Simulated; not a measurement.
# B8 at 9 levels of theory: results, times and hardware

B8 has 8 atoms, and is taken here with a charge of −1 and with spin multiplicity 2. A run at the CCSD(T)/def2-SVPD level (160 basis functions) needed 95 s, on 4 threads of an Arm Neoverse V1, building on an earlier run. Every run below took under five minutes.

Neighbour distances: B–B 1.56 to 1.82 Å. Single points, computed with an electronic-structure code. Settings: unrestricted; no search from other starts. Each one ran with 4 threads of an Arm Neoverse V1.

| Method | Basis | Energy (hartree) | Correlation energy (hartree) | Wall time | Notes |
| --- | --- | --- | --- | --- | --- |
| PBE-D4 | def2-TZVPD (296 functions) | −198.36810 | – | 8.5 s | started from an earlier run; also forces |
| B97M-V | def2-TZVPD (296 functions) | −198.78689 | – | 24 s | started from an earlier run |
| r²SCAN-D4 | def2-TZVPD (296 functions) | −198.54682 | – | 14 s | started from an earlier run |
| HF | STO-3G (40 functions) | −194.45127 | – | 0.20 s |  |
| HSE06-D4 | def2-TZVPD (296 functions) | −198.37643 | – | 13 s | started from an earlier run |
| PBE0-D4 | def2-TZVPD (296 functions) | −198.39015 | – | 13 s | started from an earlier run |
| B2PLYP | def2-TZVPD (296 functions) | −198.44270 | – | 17 s | 8 frozen orbitals; started from an earlier run |
| MP2 | def2-TZVPD (296 functions) | −197.99725 | −0.72625 | 11 s | 8 frozen orbitals; started from an earlier run |
| CCSD(T) | def2-SVPD (160 functions) | −197.78946 | −0.72103 | 95 s | 8 frozen orbitals; started from an earlier run |

No ratio to PBE-D4/def2-TZVPD is drawn for the higher levels, since the runs differ in settings. The highest filled level lies above zero in at least one run, where the extra charge is then held only by the finite basis. ⟨S²⟩ of the unrestricted determinant reaches 1.94, against 0.75 for a pure spin state. The T1 diagnostic reaches 0.047, so coupled cluster is less dependable here than usual.

The CCSD(T)/def2-SVPD run was launched with `dft run in.yaml --threads 4 --pin off --events-out ev --progress --plain --max-ram 4787MiB`.

Times are wall-clock times, each measured once on a shared host, where other jobs can slow it. The times of the program are those of a development build of December 2026. The results hold for the settings shown, and need not be converged.
